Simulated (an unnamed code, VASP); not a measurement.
# How long does r²SCAN take for Sc3TlAs4?

The system is a crystal of composition Sc3TlAs4. A relaxation of cell and atoms at the r²SCAN+rVV10 level (8 atoms, 6×6×6 k mesh) needed 2.0 min in the unnamed code, on 4 threads of an Arm Neoverse V1.

Starting cell: 8 atoms, space group I-42m, edges of 7.454 Å, angles of 131.7°, 131.7° and 70.8°, 28.31 Å³ per atom. Relaxation of cell and atoms, run with the unnamed code. Settings: plane waves to 500 eV with PAW; a 6×6×6 k mesh; no spin polarisation. r²SCAN+rVV10 took 2.0 min on 4 threads of an Arm Neoverse V1. Result: relaxed volume 28.63 Å³/atom, gap 1.03 eV.

The cell is the same as at the start above. Single point with forces and stress, computed with VASP 6.6.1. Settings: plane waves to 500 eV with PAW (As, Sc_sv, Tl_d); a 6×6×6 k mesh; no spin polarisation; PBEsol. Result: gap 0.73 eV, pressure 0.2 GPa, largest force 0.009 eV/Å.

The r²SCAN+rVV10 run was launched with `dft run input.yaml --threads 4 --pin off --max-ram 4608MiB --backend cpu --events-out ev --progress --plain --runs-dir out`.

Times are wall-clock times, each measured once on a shared host, where other jobs can slow it. The times of the unnamed code are those of a development build of December 2026. Gaps are read on the k mesh, which can miss the band edges. Results belong to these settings; their convergence is not shown here.
